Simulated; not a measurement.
# Timings for CH3GaOS: BLYP, CCSD(T) and more

CH3GaOS has 7 atoms, and is taken here as neutral and with spin multiplicity 1. A run at the CCSD(T)/def2-TZVPP level (194 basis functions) took 1.9 min, on 2 threads of an Arm Neoverse V1. Every run below took under five minutes.

Neighbour distances: Ga–S 2.31 Å, C–O 1.20 Å, S–H 1.34 Å, C–H 1.10 Å. No bond of normal length joins GaHS and CH2O, which come within 2.58 Å. Single points, run with an electronic-structure code. Each one ran with 2 threads of an Arm Neoverse V1.

| Method | Basis | Energy (hartree) | Correlation energy (hartree) | HOMO–LUMO gap (eV) | Dipole (D) | Wall time | Notes |
| --- | --- | --- | --- | --- | --- | --- | --- |
| BLYP-D4 | def2-TZVPP (194 functions) | −2438.31706 | – | 1.56 | – | 2.9 s |  |
| revPBE-D4 | def2-TZVPP (194 functions) | −2438.02471 | – | 1.62 | – | 2.9 s |  |
| B97M-V | def2-TZVPP (194 functions) | −2437.75477 | – | 2.08 | – | 14 s |  |
| r²SCAN-D4 | def2-TZVPP (194 functions) | −2438.14854 | – | 2.05 | 5.22 | 7.5 s | also forces |
| HSE06-D4 | def2-TZVPP (194 functions) | −2437.71828 | – | 2.97 | – | 4.4 s |  |
| PBE0-D4 | def2-TZVPP (194 functions) | −2437.73191 | – | 3.75 | – | 4.2 s |  |
| ωB97X-V | def2-TZVPP (194 functions) | −2437.96898 | – | 8.30 | – | 11 s |  |
| B2PLYP | def2-TZVPP (194 functions) | −2437.67780 | – | – | – | 7.5 s | 16 frozen orbitals |
| MP2 | def2-QZVPP (363 functions) | −2436.46047 | −1.07050 | – | – | 26 s | 16 frozen orbitals |
| RPA@PBE | def2-TZVPP (194 functions) | −2436.51441 | −1.24504 | – | – | 9.0 s | 16 frozen orbitals |
| CCSD(T) | def2-TZVPP (194 functions) | −2436.17253 | −0.83901 | – | – | 1.9 min | 16 frozen orbitals |

On like hardware and at like settings, B2PLYP/def2-TZVPP took about 2.6 times as long as BLYP-D4/def2-TZVPP, RPA@PBE/def2-TZVPP about 3.1 times and CCSD(T)/def2-TZVPP about 40 times. No ratio to BLYP-D4/def2-TZVPP is drawn for r²SCAN-D4/def2-TZVPP or MP2/def2-QZVPP, since the runs differ in settings.

The CCSD(T)/def2-TZVPP run was launched with `dft run in.yaml --threads 2 --pin off --events-out ev --progress --plain --max-ram 4352MiB`.

Times are wall-clock times, each measured once on a shared host, where other jobs can slow it. The times of the program are those of a development build of December 2026. Unless noted, its times include a search for a lower state from other starts. Results belong to these settings; their convergence is not shown here.
